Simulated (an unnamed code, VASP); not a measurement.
# SrCaF4 at 2 levels of theory: results, times and hardware

The system is a crystal of composition SrCaF4. A relaxation of cell and atoms at the r²SCAN+rVV10 level (6 atoms, 4×6×4 k mesh) finished in 2.3 min in the unnamed code, on 2 threads of an Arm Neoverse V2.

Starting cell: 6 atoms, space group P2/m, edges of 5.243, 3.693 and 6.426 Å, angles of 90°, 92° and 90°, 20.72 Å³ per atom. Relaxation of cell and atoms, run with the unnamed code. Settings: plane waves to 500 eV with PAW; a 4×6×4 k mesh; no spin polarisation. r²SCAN+rVV10 took 2.3 min on 2 threads of an Arm Neoverse V2. Result: relaxed volume 16.19 Å³/atom, gap 6.81 eV.

The cell is the same as at the start above. Single point with forces and stress, computed with VASP 6.6.1. Settings: plane waves to 520 eV with PAW (Ca_sv, F, Sr_sv); a 4×6×4 k mesh; no spin polarisation; PBEsol with 1 MPI rank on an Intel Xeon (Emerald Rapids). Result: gap 6.31 eV, pressure 0.3 GPa, largest force 0.055 eV/Å.

The r²SCAN+rVV10 run was launched with `dft run input.yaml --threads 2 --pin off --max-ram 2211MiB --backend cpu --events-out ev --progress --plain --runs-dir out`.

Times are wall-clock times, each measured once on a shared host, where other jobs can slow it. The unnamed code was a development build of December 2026, and later builds may differ in speed. Gaps are read on the k mesh, which can miss the band edges. The results hold for the settings shown, and need not be converged.
